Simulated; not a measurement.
# The cost of calculations on Al2N

Al2N has 3 atoms, and is taken here with a charge of +1 and with spin multiplicity 5, which need not be its ground state. A run at the RPA@PBE/def2-TZVP level (105 basis functions) took 11 s, on 4 threads of an Intel Xeon at 2.5 GHz, building on an earlier run. Every run below took under five minutes.

Neighbour distances: Al–N 1.79 Å. Single points, run with an electronic-structure code. Settings: unrestricted. Hardware for each run: 4 threads of an Intel Xeon at 2.5 GHz.

| Method | Basis | Energy (hartree) | Correlation energy (hartree) | Wall time | Notes |
| --- | --- | --- | --- | --- | --- |
| PBE-D4 | def2-TZVP (105 functions) | −538.87085 | – | 6.0 s | no search from other starts; started from an earlier run |
| revPBE-D4 | def2-TZVP (105 functions) | −539.09468 | – | 6.0 s | no search from other starts; started from an earlier run |
| B97M-V | def2-TZVP (105 functions) | −539.06795 | – | 69 s | no search from other starts; started from an earlier run |
| r²SCAN-D4 | def2-TZVP (105 functions) | −539.12678 | – | 16 s | no search from other starts; started from an earlier run |
| HF | STO-3G (23 functions) | −531.44563 | – | 0.71 s | no search from other starts |
| B3LYP-D4 | def2-TZVP (105 functions) | −539.24206 | – | 6.0 s | no search from other starts; started from an earlier run |
| PBE0-D4 | def2-TZVP (105 functions) | −538.91000 | – | 72 s | started from an earlier run |
| ωB97M-V | def2-TZVP (105 functions) | −539.13604 | – | 1.9 min | no search from other starts; started from an earlier run |
| MP2 | def2-TZVP (105 functions) | −538.17221 | −0.21228 | 11 s | 11 frozen orbitals; no search from other starts; started from an earlier run |
| RPA@PBE | def2-TZVP (105 functions) | −538.35647 | −0.43474 | 11 s | 11 frozen orbitals; no search from other starts; started from an earlier run |

No ratio to PBE-D4/def2-TZVP is drawn for the higher levels, because of different settings or a start from an earlier run.

The RPA@PBE/def2-TZVP run was launched with `dft run in.yaml --threads 4 --pin off --events-out ev --progress --plain --max-ram 3916MiB`.

Times are wall-clock times, each measured once on a shared host, where other jobs can slow it. The program was a development build of December 2026, and later builds may differ in speed. Unless noted, its times include a search for a lower state from other starts. Results belong to these settings; their convergence is not shown here.
